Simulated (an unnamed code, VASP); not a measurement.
# The cost of calculations on IrS3

The system is a crystal of composition IrS3. A relaxation of cell and atoms at the r²SCAN level (8 atoms, 4×6×2 k mesh) finished in 6.3 min in the unnamed code, on 2 threads of an Arm Neoverse V2.

Starting cell: 8 atoms, space group P2_1/m, edges of 4.945, 3.480 and 8.818 Å, angles of 90°, 97.4° and 90°, 18.81 Å³ per atom. Relaxation of cell and atoms, run with the unnamed code. Settings: plane waves to 500 eV with PAW; a 4×6×2 k mesh; no spin polarisation. r²SCAN took 6.3 min on 2 threads of an Arm Neoverse V2. Result: relaxed volume 22.08 Å³/atom, no gap.

Another cell: 8 atoms, space group P2_1/m, edges of 4.845, 3.435 and 8.669 Å, angles of 90°, 97.1° and 90°, 17.89 Å³ per atom. Single point with forces, stress and populations, computed with VASP 6.6.1. Settings: plane waves to 500 eV with PAW (Ir, S); a 4×6×2 k mesh; spin-polarised; PBEsol with 1 MPI rank on an AMD EPYC 7R13 (Zen 3). Result: no gap, pressure 1.0 GPa, largest force 1.720 eV/Å.

The forces show that the atoms are well away from equilibrium.

The r²SCAN run was launched with `dft run input.yaml --threads 2 --pin off --max-ram 5120MiB --backend cpu --events-out ev --progress --plain --runs-dir out`.

Times are wall-clock times, each measured once on a host shared with other jobs, which makes it rough. The unnamed code was a development build of December 2026, and later builds may differ in speed. Results belong to these settings; their convergence is not shown here.
